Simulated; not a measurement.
Timings for C4: PBE, CCSD(T) and more

C4 has 4 atoms, and is taken here with a charge of −1 and with spin multiplicity 2. A run at the CCSD(T)/def2-TZVPPD level (148 basis functions) took 32 s, on 4 threads of an Arm Neoverse V1, building on an earlier run. Every run below took under a minute.

Neighbour distances: C–C 1.28 to 1.34 Å. Single points, run with an electronic-structure code. Settings: unrestricted; no search from other starts. Each run used 4 threads of an Arm Neoverse V1.

Method     Basis                        Energy (hartree)  Correlation energy (hartree)  Wall time  Notes
BLYP-D4    def2-TZVPD (148 functions)   −152.25602        –                             4.3 s      started from an earlier run
PBE-D4     def2-TZVPD (148 functions)   −152.08990        –                             4.0 s      started from an earlier run
B97M-V     def2-TZVPD (148 functions)   −152.29342        –                             18 s       started from an earlier run
r²SCAN-D4  def2-TZVPD (148 functions)   −152.18898        –                             21 s       started from an earlier run
HF         def2-TZVPD (148 functions)   −151.32674        –                             4.1 s      started from an earlier run
B3LYP-D4   6-31G (36 functions)         −152.16838        –                             2.3 s
PBE0-D4    def2-TZVPD (148 functions)   −152.08462        –                             6.0 s      started from an earlier run
ωB97M-V    def2-TZVPD (148 functions)   −152.23012        –                             22 s       started from an earlier run
MP2        def2-TZVPD (148 functions)   −151.86502        −0.53827                      3.2 s      4 frozen orbitals; started from an earlier run
RPA@PBE    def2-TZVPD (148 functions)   −152.19164        −0.90797                      3.2 s      4 frozen orbitals; started from an earlier run
CCSD(T)    def2-TZVPPD (148 functions)  −151.93429        −0.60755                      32 s       4 frozen orbitals; started from an earlier run

No ratio to PBE-D4/def2-TZVPD is drawn for the higher levels, because of different settings or a start from an earlier run. ⟨S²⟩ of the unrestricted determinant reaches 1.03, against 0.75 for a pure spin state. The T1 diagnostic reaches 0.047, so coupled cluster is less dependable here than usual.

The CCSD(T)/def2-TZVPPD run was launched with:
    dft run in.yaml --threads 4 --pin off --events-out ev --progress --plain --max-ram 3916MiB

Times are wall-clock times, each measured once on a host shared with other jobs, which makes it rough. The times of the program are those of a development build of December 2026. The results hold for the settings shown, and need not be converged.
